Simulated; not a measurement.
What PBE and HSE06 cost for TiZnN2

The system is a crystal of composition TiZnN2. A run at the HSE06 level (4 atoms, 6×6×4 k mesh) took 96 s, on 2 threads of an Arm Neoverse V1. Every run below took under five minutes.

Cell: 4 atoms, space group P3m1, edges of 3.312, 3.312 and 5.053 Å, angles of 90°, 90° and 120°, 12.00 Å³ per atom. Single points with forces, stress and bands on a path, run with an electronic-structure code. Settings: no spin polarisation. Hardware for each run: 2 threads of an Arm Neoverse V1.

Method  Basis        k mesh   Gap (eV)  Pressure (GPa)  Largest force (eV/Å)  Wall time  Notes
PBE     PAW, 420 eV  12×12×6  1.21      3.8             0.161                 11 s
r²SCAN  PAW, 500 eV  12×12×6  1.38      0.0             0.003                 22 s       also fields on a grid
HSE06   PAW, 420 eV  6×6×4    2.22      −0.5            0.550                 96 s
PBE0    PAW, 420 eV  6×6×4    2.95      −0.7            0.568                 95 s

No ratio to PBE is drawn for r²SCAN, HSE06 or PBE0, since the runs differ in settings.

The starting cell is the same as above. Relaxation of cell and atoms, run with an electronic-structure code. Settings: plane waves to 420 eV with PAW; a 6×6×4 k mesh; no spin polarisation. HSE06 took 3.7 min on 2 threads of an Arm Neoverse V1. Result: relaxed volume 12.03 Å³/atom, gap 2.38 eV.

Starting cell: 4 atoms, space group P3m1, edges of 3.331, 3.331 and 5.113 Å, angles of 90°, 90° and 120°, 12.28 Å³ per atom. Relaxations of cell and atoms, run with an electronic-structure code. Settings: a 12×12×4 k mesh; no spin polarisation. Each one ran with 2 threads of an Arm Neoverse V1.

Method  Basis        Relaxed volume (Å³/atom)  Gap (eV)  Wall time  Notes
PBEsol  PAW, 420 eV  11.83                     1.12      33 s
r²SCAN  PAW, 500 eV  12.00                     1.38      49 s       also fields on a grid

No ratio is drawn from the two times, since the runs differ in settings.

The HSE06 (single point) run was launched with:
    dft run input.yaml --threads 2 --pin off --max-ram 2211MiB --backend cpu --events-out ev --progress --plain --runs-dir out

Times are wall-clock times, each measured once on a shared host, where other jobs can slow it. The program was a development build of December 2026, and later builds may differ in speed. Gaps are read on the k mesh, which can miss the band edges. The results hold for the settings shown, and need not be converged.
